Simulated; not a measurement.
# GeSiNH6Br at 3 levels of theory: results, times and hardware

GeSiNH6Br (SMILES [NH2][GeH2][SiH2]Br) has 10 atoms, and is taken here as neutral and with spin multiplicity 1. A run at the CCSD(T)/def2-SVP level (126 basis functions) took 13 s, on 2 threads of an Intel Xeon 6975P-C (Granite Rapids). Every run below took under a minute.

Neighbour distances include: Si–Br 2.25 Å, Ge–Si 2.38 Å, Ge–N 1.85 Å, Ge–H 1.54 to 1.55 Å. Single points, computed with an electronic-structure code. Each run used 2 threads of an Intel Xeon 6975P-C (Granite Rapids).

| Method | Basis | Energy (hartree) | Correlation energy (hartree) | Wall time | Notes |
| --- | --- | --- | --- | --- | --- |
| MP2 | def2-TZVPP (253 functions) | −4995.63142 | −0.87691 | 6.3 s | 24 frozen orbitals |
| CCSD(T) | def2-SVP (126 functions) | −4994.78977 | −0.79046 | 13 s | 24 frozen orbitals |

No ratio is drawn from the two times, since the runs differ in settings.

Another geometry was used too. Neighbour distances include: Si–Br 2.23 Å, Ge–Si 2.35 Å, Ge–N 1.81 Å, Ge–H 1.51 Å. Single point, run with an electronic-structure code. Settings: def2-SVP (126 functions); no search from other starts. r²SCAN-D4 took 1.4 s on 2 threads of an Intel Xeon 6975P-C (Granite Rapids). Result: energy −4998.28116 hartree, HOMO–LUMO gap 4.83 eV.

The CCSD(T)/def2-SVP run was launched with `dft run input.yaml --threads 2 --pin off --max-ram 5220MiB --events-out events.jsonl --progress --plain --runs-dir runs`.

Times are wall-clock times, each measured once on a host shared with other jobs, which makes it rough. The times of the program are those of a development build of December 2026. Unless noted, its times include a search for a lower state from other starts. The results hold for the settings shown, and need not be converged.
